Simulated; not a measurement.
# How long does PBE0 take for EuCl3?

EuCl3 has 4 atoms, and is taken here with a charge of −1 and with spin multiplicity 8, which need not be its ground state. A run at the PBE0-D4/def2-TZVP level (204 basis functions) needed 13 s, on 4 threads of an AMD EPYC 7R43 (Zen 3), building on an earlier run. Every run below took under a minute.

Neighbour distances: Eu–Cl 2.58 Å. Single points, run with an electronic-structure code. Settings: def2-TZVP (204 functions); unrestricted; no search from other starts; core potential; started from an earlier run. Each run used 4 threads of an AMD EPYC 7R43 (Zen 3).

| Method | Energy (hartree) | Wall time |
| --- | --- | --- |
| PBE-D4 | −2090.87422 | 6.0 s |
| PBE0-D4 | −2090.90537 | 13 s |
| r²SCAN0-D4 | −2091.21078 | 20 s |

No ratio to PBE-D4 is drawn for PBE0-D4 or r²SCAN0-D4, because of a start from an earlier run. The highest filled level lies above zero in at least one run, where the extra charge is then held only by the finite basis.

The PBE0-D4 run was launched with `dft run in.yaml --threads 4 --pin off --events-out ev --progress --plain --max-ram 8704MiB`.

Each time is the wall time of a single run on a shared host, where other jobs can slow it. The times of the program are those of a development build of December 2026. The results hold for the settings shown, and need not be converged.
